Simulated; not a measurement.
# The cost of calculations on CH7NSi2

CH7NSi2 (SMILES CN1[SiH2][SiH2]1) has 11 atoms, and is taken here as neutral and with spin multiplicity 1. A run at the CCSD(T)/def2-TZVPP level (244 basis functions) finished in 8.6 min, on 2 threads of an Arm Neoverse V1. Every run below took under ten minutes.

Neighbour distances include: Si–Si 2.23 Å, Si–N 1.73 Å, C–N 1.44 Å, Si–H 1.49 Å. Single points, run with an electronic-structure code. Each one ran with 2 threads of an Arm Neoverse V1.

| Method | Basis | Energy (hartree) | Correlation energy (hartree) | HOMO–LUMO gap (eV) | Dipole (D) | Wall time | Notes |
| --- | --- | --- | --- | --- | --- | --- | --- |
| BLYP-D4 | def2-TZVPP (244 functions) | −676.05929 | – | 4.44 | – | 3.3 s |  |
| revPBE-D4 | def2-TZVPP (244 functions) | −675.96909 | – | 4.50 | – | 3.3 s |  |
| B97M-V | def2-TZVPP (244 functions) | −675.93928 | – | 4.93 | – | 16 s |  |
| r²SCAN-D4 | def2-TZVPP (244 functions) | −675.98560 | – | 4.98 | 0.93 | 8.0 s | also forces |
| HSE06-D4 | def2-TZVPP (244 functions) | −675.72264 | – | 5.75 | – | 5.5 s |  |
| PBE0-D4 | def2-TZVPP (244 functions) | −675.74192 | – | 6.52 | – | 5.0 s |  |
| r²SCAN0-D4 | def2-TZVPP (244 functions) | −675.96788 | – | 6.86 | – | 8.0 s |  |
| B2PLYP | def2-TZVPP (244 functions) | −675.76639 | – | – | – | 9.0 s | 12 frozen orbitals |
| MP2 | def2-QZVPP (464 functions) | −674.99077 | −0.67030 | – | – | 34 s | 12 frozen orbitals |
| RPA@PBE | def2-TZVPP (244 functions) | −675.34425 | −1.10191 | – | – | 8.5 s | 12 frozen orbitals |
| CCSD(T) | def2-TZVPP (244 functions) | −675.00089 | −0.70325 | – | – | 8.6 min | 12 frozen orbitals |

On like hardware and at like settings, B2PLYP/def2-TZVPP took about 2.8 times as long as BLYP-D4/def2-TZVPP, RPA@PBE/def2-TZVPP about 2.6 times and CCSD(T)/def2-TZVPP about 160 times. No ratio to BLYP-D4/def2-TZVPP is drawn for r²SCAN-D4/def2-TZVPP or MP2/def2-QZVPP, since the runs differ in settings.

The CCSD(T)/def2-TZVPP run was launched with `dft run in.yaml --threads 2 --pin off --events-out ev --progress --plain --max-ram 4352MiB`.

Each time is the wall time of a single run on a host shared with other jobs, which makes it rough. The program was a development build of December 2026, and later builds may differ in speed. Unless noted, its times include a search for a lower state from other starts. The results hold for the settings shown, and need not be converged.
